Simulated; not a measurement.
# The cost of calculations on BSi2H2F

BSi2H2F has 6 atoms, and is taken here with a charge of +1 and with spin multiplicity 2. A run at the CCSD(T)/def2-SVP level (74 basis functions) finished in 6.6 s, on 1 thread of an Intel Xeon 6975P-C (Granite Rapids).

Neighbour distances include: Si–Si 2.23 Å, B–Si 2.11 Å, B–F 1.29 Å, Si–H 1.68 Å. Single points, computed with an electronic-structure code. Settings: unrestricted. Each run used 1 thread of an Intel Xeon 6975P-C (Granite Rapids).

| Method | Basis | Energy (hartree) | Correlation energy (hartree) | Wall time | Notes |
| --- | --- | --- | --- | --- | --- |
| PBE0 | def2-TZVPD (181 functions) | −704.22814 | – | 8.7 s | also forces |
| MP2 | def2-TZVPP (174 functions) | −703.42276 | −0.51911 | 11 s | 12 frozen orbitals |
| CCSD(T) | def2-SVP (74 functions) | −703.01406 | −0.46770 | 6.6 s | 12 frozen orbitals |

No ratio to PBE0/def2-TZVPD is drawn for MP2/def2-TZVPP or CCSD(T)/def2-SVP, since the runs differ in settings.

The CCSD(T)/def2-SVP run was launched with `dft run input.yaml --threads 1 --pin off --max-ram 2610MiB --events-out events.jsonl --progress --plain --runs-dir runs`.

Each time is the wall time of a single run on a host shared with other jobs, which makes it rough. The times of the program are those of a development build of December 2026. Unless noted, its times include a search for a lower state from other starts. The results hold for the settings shown, and need not be converged.
